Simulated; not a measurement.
P2Se: results and run times by method

P2Se has 3 atoms, and is taken here with a charge of −1 and with spin multiplicity 4, which need not be its ground state. A run at the CCSD(T)/def2-TZVPPD level (153 basis functions) finished in 21 s, on 4 threads of an Arm Neoverse V2, building on an earlier run. Every run below took under a minute.

Neighbour distances: P–Se 2.23 Å, P–P 2.20 Å. Single points, computed with an electronic-structure code. Settings: unrestricted; no search from other starts. Hardware for each run: 4 threads of an Arm Neoverse V2.

Method      Basis                        Energy (hartree)  Correlation energy (hartree)  Wall time  Notes
LDA         def2-TZVPD (143 functions)   −3078.37369       –                             0.95 s     started from an earlier run
PBE-D4      def2-TZVPD (143 functions)   −3083.64181       –                             1.8 s      started from an earlier run
B97M-V      def2-TZVPD (143 functions)   −3083.68357       –                             7.5 s      started from an earlier run
r²SCAN-D4   def2-TZVPD (143 functions)   −3084.24401       –                             4.6 s      started from an earlier run
HF          STO-3G (36 functions)        −3047.21784       –                             0.15 s
PBE0-D4     def2-TZVPD (143 functions)   −3083.76642       –                             3.0 s      started from an earlier run
r²SCAN0-D4  def2-TZVPD (143 functions)   −3084.22537       –                             6.0 s      started from an earlier run
ωB97X-V     def2-TZVPD (143 functions)   −3083.95418       –                             15 s       started from an earlier run
B2PLYP      def2-TZVPD (143 functions)   −3083.67444       –                             4.2 s      19 frozen orbitals; started from an earlier run
MP2         def2-TZVPD (143 functions)   −3081.88005       −0.51088                      2.0 s      19 frozen orbitals; started from an earlier run
RPA@PBE     def2-TZVPD (143 functions)   −3082.16656       −0.85172                      2.7 s      19 frozen orbitals; started from an earlier run
CCSD(T)     def2-TZVPPD (153 functions)  −3081.94449       −0.57515                      21 s       19 frozen orbitals; started from an earlier run

No ratio to PBE-D4/def2-TZVPD is drawn for the higher levels, because of different settings or a start from an earlier run. The highest filled level lies above zero in at least one run, where the extra charge is then held only by the finite basis.

The CCSD(T)/def2-TZVPPD run was launched with:
    dft run in.yaml --threads 4 --pin off --events-out ev --progress --plain --max-ram 3916MiB

Each time is the wall time of a single run on a host shared with other jobs, which makes it rough. The program was a development build of December 2026, and later builds may differ in speed. The results hold for the settings shown, and need not be converged.
